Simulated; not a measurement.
C2H4BK at 2 levels of theory: results, times and hardware

C2H4BK has 8 atoms, and is taken here as neutral and with spin multiplicity 1. A run at the r²SCAN-D4/def2-SVP level (86 basis functions) needed 0.74 s, on 2 threads of an Intel Xeon 6975P-C (Granite Rapids). Every run below took under ten seconds.

Neighbour distances: K–C 2.76 Å, K–B 2.75 Å, B–C 1.40 to 1.45 Å, C–H 1.08 to 1.09 Å. Single points, run with an electronic-structure code. Each one ran with 2 threads of an Intel Xeon 6975P-C (Granite Rapids).

Method     Basis                    Energy (hartree)  Wall time  Notes
r²SCAN-D4  def2-SVP (86 functions)  −703.08987        0.74 s     no search from other starts
HF         STO-3G (32 functions)    −694.49360        0.10 s

No cost ratio is given, since the runs differ in settings.

The r²SCAN-D4/def2-SVP run was launched with:
    dft run input.yaml --threads 2 --pin off --max-ram 4350MiB --events-out events.jsonl --progress --plain --runs-dir runs

Each time is the wall time of a single run on a shared host, where other jobs can slow it. The times of the program are those of a development build of December 2026. Unless noted, its times include a search for a lower state from other starts. The results hold for the settings shown, and need not be converged.
